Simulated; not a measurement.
# What PBE and CCSD(T) cost for Na6B

Na6B has 7 atoms, and is taken here with a charge of +1 and with spin multiplicity 1. A run at the CCSD(T)/def2-SVP level (104 basis functions) took 32 s, on 4 threads of an Arm Neoverse V1, building on an earlier run. Every run below took under a minute.

No bond of normal length joins its 7 pieces, which come within 3.13 Å. Single points, run with an electronic-structure code. Settings: no search from other starts. Each run used 4 threads of an Arm Neoverse V1.

| Method | Basis | Energy (hartree) | Correlation energy (hartree) | HOMO–LUMO gap (eV) | Wall time | Notes |
| --- | --- | --- | --- | --- | --- | --- |
| PBE-D4 | def2-TZVP (223 functions) | −997.70592 | – | 0.46 | 4.3 s | started from an earlier run; also forces |
| r²SCAN-D4 | def2-TZVP (223 functions) | −998.17743 | – | 0.52 | 9.0 s | started from an earlier run |
| HF | STO-3G (59 functions) | −982.28902 | – | 4.78 | 0.20 s |  |
| CAM-B3LYP-D4 | def2-TZVP (223 functions) | −998.31213 | – | 2.49 | 7.0 s | started from an earlier run |
| PBE0-D4 | def2-TZVP (223 functions) | −997.77499 | – | 1.27 | 8.0 s | started from an earlier run |
| ωB97X-V | def2-TZVP (223 functions) | −998.10506 | – | 3.66 | 22 s | started from an earlier run |
| MP2 | def2-TZVP (223 functions) | −996.73714 | −1.19818 | – | 25 s | 7 frozen orbitals; started from an earlier run |
| CCSD(T) | def2-SVP (104 functions) | −995.38477 | −0.22069 | – | 32 s | 7 frozen orbitals; started from an earlier run |

No ratio to PBE-D4/def2-TZVP is drawn for the higher levels, since the runs differ in settings.

The CCSD(T)/def2-SVP run was launched with `dft run in.yaml --threads 4 --pin off --events-out ev --progress --plain --max-ram 4787MiB`.

Times are wall-clock times, each measured once on a shared host, where other jobs can slow it. The times of the program are those of a development build of December 2026. The results hold for the settings shown, and need not be converged.
